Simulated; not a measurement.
# Timings for BaSrCe2O6: PBE and r²SCAN

The system is a crystal of composition BaSrCe2O6. A run at the r²SCAN level (20 atoms, 4×3×4 k mesh) needed 2.3 min, on 1 thread of an AMD EPYC 9R45 (Zen 5).

Cell: 20 atoms, space group P2_1/m, edges of 6.169, 8.773 and 6.249 Å, angles of 90°, 90.1° and 90°, 16.91 Å³ per atom. Single points with forces, stress, populations and field gradients, computed with an electronic-structure code. Settings: a 4×3×4 k mesh; no spin polarisation. Each one ran with 1 thread of an AMD EPYC 9R45 (Zen 5).
- PBE (plane waves to 420 eV with PAW): 39 s; gap 2.22 eV, pressure −0.4 GPa, largest force 0.048 eV/Å
- r²SCAN (plane waves to 500 eV with PAW; also fields on a grid): 2.3 min; gap 2.50 eV, pressure −2.4 GPa, largest force 0.097 eV/Å

No ratio is drawn from the two times, since the runs differ in settings.

The r²SCAN run was launched with `dft run input.yaml --threads 1 --pin off --max-ram 2560MiB --backend cpu --events-out ev --progress --plain --runs-dir out`.

Times are wall-clock times, each measured once on a host shared with other jobs, which makes it rough. The times of the program are those of a development build of December 2026. Gaps are read on the k mesh, which can miss the band edges. Results belong to these settings; their convergence is not shown here.
